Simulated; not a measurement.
# MgReP3 at 2 levels of theory: results, times and hardware

The system is a crystal of composition MgReP3. A run at the r²SCAN level (10 atoms, 6×6×6 k mesh) took 44 s, on 1 thread of an Arm Neoverse V1. Every run below took under five minutes.

Cell: 10 atoms, space group R-3m, edges of 7.905 Å, angles of 40.4°, 18.73 Å³ per atom. Single points with forces and stress, run with an electronic-structure code. Settings: a 6×6×6 k mesh; no spin polarisation. Each run used 1 thread of an Arm Neoverse V1.
- PBE (plane waves to 420 eV with PAW; also bands on a path, DOS, Bader charges, populations and fields on a grid): 3.2 min; no gap, pressure 0.0 GPa, largest force 0.003 eV/Å
- r²SCAN (plane waves to 500 eV with PAW): 44 s; gap 0.09 eV, pressure −2.4 GPa, largest force 0.374 eV/Å

No cost ratio is given, since the runs differ in settings.

The r²SCAN run was launched with `dft run input.yaml --threads 1 --pin off --max-ram 2560MiB --backend cpu --events-out ev --progress --plain --runs-dir out`.

Times are wall-clock times, each measured once on a host shared with other jobs, which makes it rough. The program was a development build of December 2026, and later builds may differ in speed. Gaps are read on the k mesh, which can miss the band edges. The results hold for the settings shown, and need not be converged.
